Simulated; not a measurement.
# The cost of calculations on CH4InSi

CH4InSi (SMILES C[Si][InH+]) has 7 atoms, and is taken here with a charge of +1 and with spin multiplicity 1. A run at the r²SCAN-D4/def2-SVP level (78 basis functions) needed 4.8 s, on 1 thread of an AMD EPYC (Zen 3). Every run below took under ten seconds.

Neighbour distances: In–Si 2.88 Å, Si–C 1.91 Å, In–H 1.95 Å, C–H 1.09 Å. Single points, run with an electronic-structure code. Each one ran with 1 thread of an AMD EPYC (Zen 3).

| Method | Basis | Energy (hartree) | HOMO–LUMO gap (eV) | Wall time | Notes |
| --- | --- | --- | --- | --- | --- |
| r²SCAN-D4 | def2-SVP (78 functions) | −519.70557 | 1.75 | 4.8 s | no search from other starts; core potential |
| HF | STO-3G (45 functions) | −6008.00460 | – | 1.8 s |  |

No ratio is drawn from the two times, since the runs differ in settings.

The r²SCAN-D4/def2-SVP run was launched with `dft run input.yaml --threads 1 --pin off --max-ram 2610MiB --events-out events.jsonl --progress --plain --runs-dir runs`.

Each time is the wall time of a single run on a host shared with other jobs, which makes it rough. The program was a development build of December 2026, and later builds may differ in speed. Unless noted, its times include a search for a lower state from other starts. Results belong to these settings; their convergence is not shown here.
